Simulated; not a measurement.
# B9N10H28 at 3 levels of theory: results, times and hardware

B9N10H28 has 47 atoms, and is taken here with a charge of +2 and with spin multiplicity 2. A run at the PBE0-D4/def2-TZVP level (757 basis functions) finished in 12 s, on one NVIDIA H100 GPU and 2 threads of an AMD EPYC 7R13 (Zen 3). Every run below took under a minute.

Neighbour distances: B–N 1.54 to 1.63 Å, N–H 1.02 to 1.03 Å, B–H 1.21 to 1.23 Å. Single points, run with an electronic-structure code. Settings: def2-TZVP (757 functions); unrestricted; no search from other starts; density fitting. Each one ran with one NVIDIA H100 GPU and 2 threads of an AMD EPYC 7R13 (Zen 3).

| Method | Energy (hartree) | Wall time | Notes |
| --- | --- | --- | --- |
| PBE-D4 | −787.34671 | 12 s | started from an earlier run |
| CAM-B3LYP-D4 | −787.98230 | 22 s | started from an earlier run |
| PBE0-D4 | −787.44762 | 12 s |  |

No ratio to PBE-D4 is drawn for CAM-B3LYP-D4 or PBE0-D4, because of different settings or a start from an earlier run.

The PBE0-D4 run was launched with `dft run in.yaml --threads 2 --pin off --events-out ev --progress --plain --max-ram 22528MiB --backend cuda --devices 0, --max-vram 18GiB`.

Each time is the wall time of a single run on a shared host, where other jobs can slow it. Other jobs may have used the GPU too. The times of the program are those of a development build of December 2026. The results hold for the settings shown, and need not be converged.
